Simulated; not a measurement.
# What HF and r²SCAN cost for CH3NZn

CH3NZn has 6 atoms, and is taken here as neutral and with spin multiplicity 1. A run at the r²SCAN-D4/def2-SVP level (74 basis functions) needed 3.3 s, on 1 thread of an AMD EPYC (Zen 3).

Neighbour distances: Zn–C 2.21 Å, C–N 1.16 Å, Zn–H 1.51 Å, N–H 1.00 Å. Single points, run with an electronic-structure code. Hardware for each run: 1 thread of an AMD EPYC (Zen 3).

| Method | Basis | Energy (hartree) | HOMO–LUMO gap (eV) | Wall time | Notes |
| --- | --- | --- | --- | --- | --- |
| r²SCAN-D4 | def2-SVP (74 functions) | −1873.56272 | 4.22 | 3.3 s | no search from other starts |
| HF | STO-3G (31 functions) | −1849.96412 | – | 6.3 s |  |

No ratio is drawn from the two times, since the runs differ in settings.

The r²SCAN-D4/def2-SVP run was launched with `dft run input.yaml --threads 1 --pin off --max-ram 2610MiB --events-out events.jsonl --progress --plain --runs-dir runs`.

Each time is the wall time of a single run on a host shared with other jobs, which makes it rough. The program was a development build of December 2026, and later builds may differ in speed. Unless noted, its times include a search for a lower state from other starts. Results belong to these settings; their convergence is not shown here.
